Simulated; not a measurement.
# How long does CCSD(T) take for C5H11Cl?

C5H11Cl (SMILES CC(C)CCCl) has 17 atoms, and is taken here as neutral and with spin multiplicity 1. A run at the CCSD(T)/def2-TZVPP level (351 basis functions) finished in 10 s, on one NVIDIA H100 GPU and 2 threads of an AMD EPYC 7R13 (Zen 3). Every run below took under a minute.

Neighbour distances: C–Cl 1.79 Å, C–C 1.51 to 1.53 Å, C–H 1.09 to 1.10 Å. Single points, computed with an electronic-structure code. Each run used one NVIDIA H100 GPU and 2 threads of an AMD EPYC 7R13 (Zen 3).

| Method | Basis | Energy (hartree) | Correlation energy (hartree) | HOMO–LUMO gap (eV) | Dipole (D) | Wall time | Notes |
| --- | --- | --- | --- | --- | --- | --- | --- |
| BLYP-D4 | def2-TZVPP (351 functions) | −657.35081 | – | 6.69 | – | 18 s |  |
| revPBE-D4 | def2-TZVPP (351 functions) | −657.34563 | – | 6.78 | – | 19 s |  |
| B97M-V | def2-TZVPP (351 functions) | −657.34129 | – | 7.48 | – | 21 s |  |
| r²SCAN-D4 | def2-TZVPP (351 functions) | −657.29900 | – | 7.39 | 1.92 | 21 s | also forces |
| HSE06-D4 | def2-TZVPP (351 functions) | −657.04580 | – | 8.43 | – | 18 s |  |
| PBE0-D4 | def2-TZVPP (351 functions) | −657.06727 | – | 9.22 | – | 16 s |  |
| r²SCANh-D4 | def2-TZVPP (351 functions) | −657.29238 | – | 8.31 | – | 18 s |  |
| PBE-QIDH | def2-TZVPP (351 functions) | −656.95014 | – | – | – | 6.0 s | 10 frozen orbitals |
| MP2 | def2-QZVPP (685 functions) | −656.50773 | −1.14845 | – | – | 6.5 s | 10 frozen orbitals |
| RPA@PBE | def2-TZVPP (351 functions) | −657.08194 | −1.80306 | – | – | 10 s | 10 frozen orbitals |
| CCSD(T) | def2-TZVPP (351 functions) | −656.52752 | −1.19024 | – | – | 10 s | 10 frozen orbitals |

No ratio to BLYP-D4/def2-TZVPP is drawn for the higher levels, because of different settings or a GPU on a shared host. A busy host probably lengthened several of these runs.

The CCSD(T)/def2-TZVPP run was launched with `dft run in.yaml --threads 2 --pin off --events-out ev --progress --plain --max-ram 32768MiB --backend cuda --devices 0, --max-vram 18GiB`.

Each time is the wall time of a single run on a shared host, where other jobs can slow it. Other jobs may have used the GPU too. The program was a development build of December 2026, and later builds may differ in speed. Unless noted, its times include a search for a lower state from other starts. The results hold for the settings shown, and need not be converged.
